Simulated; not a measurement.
# How long does r²SCAN take for BNH2BrCl?

BNH2BrCl (SMILES Cl.N=BBr) has 6 atoms, and is taken here as neutral and with spin multiplicity 1. A run at the r²SCAN-D4/def2-SVP level (88 basis functions) needed 1.3 s, on 2 threads of an Arm Neoverse V2. Every run below took under ten seconds.

Neighbour distances: B–Br 1.81 Å, B–N 1.24 Å, Cl–H 1.28 Å, N–H 0.99 Å. No bond of normal length joins BNHBr and HCl, which come within 2.95 Å. Single points, run with an electronic-structure code. Each run used 2 threads of an Arm Neoverse V2.

| Method | Basis | Energy (hartree) | Wall time | Notes |
| --- | --- | --- | --- | --- |
| r²SCAN-D4 | def2-SVP (88 functions) | −3114.59608 | 1.3 s | no search from other starts |
| HF | STO-3G (39 functions) | −3078.52804 | 0.14 s |  |

No ratio is drawn from the two times, since the runs differ in settings.

The r²SCAN-D4/def2-SVP run was launched with `dft run input.yaml --threads 2 --pin off --max-ram 4350MiB --events-out events.jsonl --progress --plain --runs-dir runs`.

Times are wall-clock times, each measured once on a shared host, where other jobs can slow it. The program was a development build of December 2026, and later builds may differ in speed. Unless noted, its times include a search for a lower state from other starts. Results belong to these settings; their convergence is not shown here.
